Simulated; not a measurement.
# AlSi2H3F2: results and run times by method

AlSi2H3F2 (SMILES [F][Al-]1([F])[SiH+][SiH2]1) has 8 atoms, and is taken here as neutral and with spin multiplicity 1. A run at the r²SCAN-D4/def2-SVP level (97 basis functions) took 1.8 s, on 1 thread of an Intel Xeon 6975P-C (Granite Rapids). Every run below took under ten seconds.

Neighbour distances: Si–Si 2.30 Å, Al–Si 2.43 to 2.54 Å, Al–F 1.67 Å, Si–H 1.48 to 1.52 Å. Single points, computed with an electronic-structure code. Hardware for each run: 1 thread of an Intel Xeon 6975P-C (Granite Rapids).

| Method | Basis | Energy (hartree) | HOMO–LUMO gap (eV) | Wall time | Notes |
| --- | --- | --- | --- | --- | --- |
| r²SCAN-D4 | def2-SVP (97 functions) | −1022.41335 | 2.47 | 1.8 s | no search from other starts |
| HF | STO-3G (40 functions) | −1008.01852 | – | 0.30 s |  |

No cost ratio is given, since the runs differ in settings.

The r²SCAN-D4/def2-SVP run was launched with `dft run input.yaml --threads 1 --pin off --max-ram 2610MiB --events-out events.jsonl --progress --plain --runs-dir runs`.

Each time is the wall time of a single run on a host shared with other jobs, which makes it rough. The program was a development build of December 2026, and later builds may differ in speed. Unless noted, its times include a search for a lower state from other starts. The results hold for the settings shown, and need not be converged.
